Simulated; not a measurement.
# What HF and r²SCAN cost for MgGeSiH4

MgGeSiH4 has 7 atoms, and is taken here as neutral and with spin multiplicity 1. A run at the r²SCAN-D4/def2-SVP level (88 basis functions) finished in 2.6 s, on 1 thread of an Arm Neoverse V2.

Neighbour distances include: Ge–Si 2.45 Å, Mg–Ge 2.82 Å, Mg–Si 2.70 Å, Si–H 1.52 Å. No bond of normal length joins MgGeSiH3 and H, which come within 1.99 Å. Single points, run with an electronic-structure code. Hardware for each run: 1 thread of an Arm Neoverse V2.

| Method | Basis | Energy (hartree) | Wall time | Notes |
| --- | --- | --- | --- | --- |
| r²SCAN-D4 | def2-SVP (88 functions) | −2568.37786 | 2.6 s | no search from other starts |
| HF | STO-3G (40 functions) | −2536.58862 | 0.22 s |  |

No cost ratio is given, since the runs differ in settings.

The r²SCAN-D4/def2-SVP run was launched with `dft run input.yaml --threads 1 --pin off --max-ram 2610MiB --events-out events.jsonl --progress --plain --runs-dir runs`.

Each time is the wall time of a single run on a host shared with other jobs, which makes it rough. The program was a development build of December 2026, and later builds may differ in speed. Unless noted, its times include a search for a lower state from other starts. The results hold for the settings shown, and need not be converged.
